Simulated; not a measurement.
C3H9Y at 2 levels of theory: results, times and hardware

C3H9Y has 13 atoms, and is taken here as neutral and with spin multiplicity 3, which need not be its ground state. A run at the r²SCAN-D4/def2-SVP level (118 basis functions) took 4.8 s, on 2 threads of an Arm Neoverse V2. Every run below took under ten seconds.

Neighbour distances: Y–C 2.60 Å, C–C 1.47 Å, Y–H 1.86 to 1.88 Å, C–H 1.09 to 1.10 Å. Single points, run with an electronic-structure code. Settings: unrestricted. Each one ran with 2 threads of an Arm Neoverse V2.

Method     Basis                     Energy (hartree)  Wall time  Notes
r²SCAN-D4  def2-SVP (118 functions)  −157.69622        4.8 s      no search from other starts; core potential
HF         STO-3G (51 functions)     −3414.75790       0.64 s

No cost ratio is given, since the runs differ in settings.

The r²SCAN-D4/def2-SVP run was launched with:
    dft run input.yaml --threads 2 --pin off --max-ram 5220MiB --events-out events.jsonl --progress --plain --runs-dir runs

Times are wall-clock times, each measured once on a host shared with other jobs, which makes it rough. The program was a development build of December 2026, and later builds may differ in speed. Unless noted, its times include a search for a lower state from other starts. The results hold for the settings shown, and need not be converged.
